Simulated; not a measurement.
# Timings for Zn8Ga16HO32: PBEsol and HSE06

The system is a supercell of composition Zn8Ga16HO32. A run at the HSE06 level (57 atoms, 1×1×1 shifted k mesh) finished in 22 s, on one NVIDIA GB200 GPU and 8 threads of an Arm Neoverse V2. Every run below took under a minute.

Cell: 57 atoms, edges of 8.340 Å, angles of 90°, 10.18 Å³ per atom. Single point with forces, populations and analysis of states, run with an electronic-structure code. Settings: plane waves to 420 eV with PAW; a 1×1×1 shifted k mesh; spin-polarised; symmetry off. HSE06 took 22 s on one NVIDIA GB200 GPU and 8 threads of an Arm Neoverse V2. Result: gap 2.96 eV, largest force 0.325 eV/Å, net moment 1.00 μB.

Starting cell: 57 atoms, edges of 8.340 Å, angles of 90°, 10.18 Å³ per atom. Its atoms' positions may differ from those above. Relaxation of the atoms, computed with an electronic-structure code. Further output: populations. Settings: plane waves to 420 eV with PAW; a 1×1×1 shifted k mesh; spin-polarised; symmetry off. PBEsol took 4.3 s on one NVIDIA GB200 GPU and 8 threads of an Arm Neoverse V2. Result: gap 1.10 eV, net moment 1.00 μB.

The HSE06 run was launched with `dft run in.yaml --threads 8 --pin off --max-ram 118750MiB --runs-dir r --events-out ev --progress --plain --backend cuda --devices 0, --max-vram 170GiB`.

Each time is the wall time of a single run on a host shared with other jobs, which makes it rough. Other jobs may have used the GPU too. The program was a development build of December 2026, and later builds may differ in speed. With spin, its times can include a search for a lower state. Gaps lie between the cell's highest filled and lowest empty level on the k mesh. The 1×1×1 mesh is coarse, and a denser one would cost more. Results belong to these settings; their convergence is not shown here.
